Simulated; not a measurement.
The cost of calculations on AgBiO2

The system is a crystal of composition AgBiO2. A run at the HSE06 level (4 atoms, 6×6×4 k mesh) needed 4.2 min, on 2 threads of an Arm Neoverse N1. Every run below took under five minutes.

Cell: 4 atoms, space group P4/mmm, edges of 3.552, 3.552 and 4.727 Å, angles of 90°, 14.91 Å³ per atom. Single points with forces, stress and bands on a path, computed with an electronic-structure code. Settings: no spin polarisation. Each run used 2 threads of an Arm Neoverse N1.

Method  Basis        k mesh  Gap (eV)  Pressure (GPa)  Wall time
PBE     PAW, 420 eV  8×8×6   none      3.7             7.6 s
r²SCAN  PAW, 500 eV  8×8×6   none      −0.1            16 s
HSE06   PAW, 420 eV  6×6×4   0.04      −0.5            4.2 min

No ratio to PBE is drawn for r²SCAN or HSE06, since the runs differ in settings.

The starting cell is the same as above. Relaxation of cell and atoms, computed with an electronic-structure code. Settings: plane waves to 420 eV with PAW; a 4×4×4 k mesh; no spin polarisation. HSE06 took 3.0 min on 2 threads of an Arm Neoverse N1. Result: relaxed volume 14.86 Å³/atom, gap 0.07 eV.

Starting cell: 4 atoms, space group P4/mmm, edges of 3.594, 3.594 and 4.760 Å, angles of 90°, 15.37 Å³ per atom. Relaxations of cell and atoms, run with an electronic-structure code. Settings: a 6×6×6 k mesh; no spin polarisation. Each one ran with 2 threads of an Arm Neoverse N1.

Method  Basis        Relaxed volume (Å³/atom)  Gap (eV)  Wall time  Notes
LDA     PAW, 420 eV  14.19                     none      24 s
r²SCAN  PAW, 500 eV  14.91                     none      56 s       also fields on a grid

No cost ratio is given, since the runs differ in settings.

The HSE06 (single point) run was launched with:
    dft run input.yaml --threads 2 --pin off --max-ram 2211MiB --backend cpu --events-out ev --progress --plain --runs-dir out

Times are wall-clock times, each measured once on a shared host, where other jobs can slow it. The times of the program are those of a development build of December 2026. Gaps are read on the k mesh, which can miss the band edges. Results belong to these settings; their convergence is not shown here.
